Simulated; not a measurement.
# Timings for Ag16In15GaSe32: PBEsol and HSE06

The system is a supercell of composition Ag16In15GaSe32. A relaxation of the atoms at the HSE06 level (64 atoms, 1×1×1 shifted k mesh) needed 2.2 min, on one NVIDIA GB300 GPU and 8 threads of an Arm Neoverse V2. Every run below took under five minutes.

Starting cell: 64 atoms, edges of 12.126, 12.126 and 11.875 Å, angles of 90°, 27.29 Å³ per atom. Relaxation of the atoms, run with an electronic-structure code. Further output: populations and analysis of states. Settings: plane waves to 420 eV with PAW; a 1×1×1 shifted k mesh; no spin polarisation; symmetry off. HSE06 took 2.2 min on one NVIDIA GB300 GPU and 8 threads of an Arm Neoverse V2. Result: gap 2.08 eV.

Starting cell: 64 atoms, edges of 12.126, 12.126 and 11.875 Å, angles of 90°, 27.29 Å³ per atom. Its atoms' positions may differ from those above. Relaxation of the atoms, computed with an electronic-structure code. Further output: populations. Settings: plane waves to 420 eV with PAW; a 1×1×1 shifted k mesh; no spin polarisation; symmetry off. PBEsol took 12 s on one NVIDIA GB300 GPU and 8 threads of an Arm Neoverse V2. Result: gap 1.04 eV.

The HSE06 run was launched with `dft run in.yaml --threads 8 --pin off --max-ram 118750MiB --runs-dir r --events-out ev --progress --plain --backend cuda --devices 0,`.

Each time is the wall time of a single run on a shared host, where other jobs can slow it. Other jobs may have used the GPU too. The program was a development build of December 2026, and later builds may differ in speed. Gaps lie between the cell's highest filled and lowest empty level on the k mesh. Results belong to these settings; their convergence is not shown here.
